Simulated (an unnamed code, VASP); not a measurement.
# SiTe at 4 levels of theory: results, times and hardware

The system is a crystal of composition SiTe. A relaxation of cell and atoms at the B3LYP level (2 atoms, 4×4×4 k mesh) needed 40 s in the unnamed code, on one NVIDIA H100 GPU and 2 threads of an AMD EPYC 7R13 (Zen 3).

Starting cell: 2 atoms, space group Pm-3m, edges of 3.768 Å, angles of 90°, 26.75 Å³ per atom. Relaxations of cell and atoms, run with the unnamed code. Settings: plane waves to 420 eV with PAW; a 4×4×4 k mesh; no spin polarisation.
- PBE: 4.1 s on 1 thread of an Intel Xeon at 2.8 GHz (Skylake/Cascade Lake); relaxed volume 22.80 Å³/atom, no gap
- B3LYP (also fields on a grid): 40 s on one NVIDIA H100 GPU and 2 threads of an AMD EPYC 7R13 (Zen 3); relaxed volume 25.15 Å³/atom, no gap
- HSE06 (also fields on a grid): 62 s on one NVIDIA H100 GPU and 2 threads of an AMD EPYC 7R13 (Zen 3); relaxed volume 22.20 Å³/atom, no gap

No ratio to PBE is drawn for B3LYP or HSE06, since the runs differ in hardware and settings. The cell relaxes to 25.15 Å³ per atom with B3LYP, against 22.80 with PBE.

The cell is the same as at the start above. Single points, run with VASP 6.6.1.
- PBE (plane waves to 500 eV with PAW (Si, Te); 4×4×4 mesh; no spin polarisation; also fields on a grid): 1 MPI rank on an Intel Xeon (Emerald Rapids); no gap, pressure −6.0 GPa
- r²SCAN+SOC (plane waves to 550 eV with PAW (Si, Te); 6×6×6 mesh; noncollinear spin; also populations): 1 MPI rank on an Intel Xeon; pressure −5.7 GPa
- HSE06 (plane waves to 400 eV with PAW (Si, Te); 4×4×4 mesh; no spin polarisation): 1 MPI rank on an Intel Xeon (Emerald Rapids); no gap, pressure −7.8 GPa

Each step of the HSE06 (VASP) run was launched with `mpirun -np 1 vasp_std > vasp.out`.

Each time is the wall time of a single run on a shared host, where other jobs can slow it. Other jobs may have used the GPU too. The times of the unnamed code are those of a development build of December 2026. The results hold for the settings shown, and need not be converged.
